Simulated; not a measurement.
Timings for Hf2TaCS2O2: PBE and HSE06

The system is an interface cell of composition Hf2TaCS2O2. A run at the HSE06 level (8 atoms, 6×6×1 k mesh) finished in 2.6 min, on 2 threads of an Intel Xeon Platinum 8259CL (Cascade Lake). Every run below took under five minutes.

Cell: 8 atoms, edges of 3.290, 3.290 and 25.900 Å, angles of 90°, 90° and 120°. Single points with fields on a grid, computed with an electronic-structure code. Settings: plane waves to 420 eV with PAW (an earlier set); no spin polarisation. Hardware for each run: 2 threads of an Intel Xeon Platinum 8259CL (Cascade Lake).

Method  k mesh   Gap (eV)  Largest force (eV/Å)  Wall time  Notes
PBE     12×12×1  none      0.106                 28 s       also forces
HSE06   6×6×1    none      –                     2.6 min

No ratio is drawn from the two times, since the runs differ in settings.

The HSE06 run was launched with:
    dft run input.yaml --threads 2 --pin off --max-ram 5120MiB --backend cpu --events-out ev --progress --plain --runs-dir out

Each time is the wall time of a single run on a host shared with other jobs, which makes it rough. The times of the program are those of a development build of December 2026. The results hold for the settings shown, and need not be converged.
